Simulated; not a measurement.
# Li15Si4: results and run times by method

The system is a periodic cell of composition Li15Si4. A relaxation of cell and atoms at the r²SCAN level (38 atoms, 6×6×6 k mesh) took 5.5 min, on 4 threads of an Arm Neoverse V2. Every run below took under ten minutes.

Starting cell: 38 atoms, space group I-43d, edges of 9.142 Å, angles of 109.5°, 15.48 Å³ per atom. Relaxations of cell and atoms, computed with an electronic-structure code. Settings: a 6×6×6 k mesh; no spin polarisation.

| Method | Basis | Relaxed volume (Å³/atom) | Gap (eV) | Wall time | Hardware |
| --- | --- | --- | --- | --- | --- |
| PBE | PAW, 420 eV | 15.61 | none | 8.7 min | 1 thread, Arm Neoverse V1 |
| r²SCAN | PAW, 500 eV | 15.77 | none | 5.5 min | 4 threads, Arm Neoverse V2 |

No ratio is drawn from the two times, since the runs differ in hardware and settings.

The r²SCAN run was launched with `dft run input.yaml --threads 4 --pin off --max-ram 8192MiB --backend cpu --events-out ev --progress --plain --runs-dir out`.

Times are wall-clock times, each measured once on a shared host, where other jobs can slow it. The program was a development build of December 2026, and later builds may differ in speed. Results belong to these settings; their convergence is not shown here.
